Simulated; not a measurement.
# C6H16InN at 3 levels of theory: results, times and hardware

C6H16InN has 24 atoms, and is taken here with a charge of +1 and with spin multiplicity 2. A run at the B3LYP-D4/def2-TZVP level (363 basis functions) finished in 20 s, on 4 threads of an Intel Xeon 6975P-C (Granite Rapids), building on an earlier run. Every run below took under a minute.

Neighbour distances include: In–N 2.06 Å, In–C 2.18 Å, C–N 1.43 Å, C–C 1.53 Å. Single points, computed with an electronic-structure code. Settings: def2-TZVP (363 functions); unrestricted; no search from other starts; core potential. Hardware for each run: 4 threads of an Intel Xeon 6975P-C (Granite Rapids).

| Method | Energy (hartree) | Wall time | Notes |
| --- | --- | --- | --- |
| PBE-D4 | −482.58334 | 7.5 s | started from an earlier run |
| B3LYP-D4 | −483.08334 | 20 s | started from an earlier run |
| PBE0-D4 | −482.62757 | 23 s |  |

No ratio to PBE-D4 is drawn for B3LYP-D4 or PBE0-D4, because of different settings or a start from an earlier run.

The B3LYP-D4 run was launched with `dft run in.yaml --threads 4 --pin off --events-out ev --progress --plain --max-ram 6963MiB`.

Each time is the wall time of a single run on a host shared with other jobs, which makes it rough. The times of the program are those of a development build of December 2026. The results hold for the settings shown, and need not be converged.
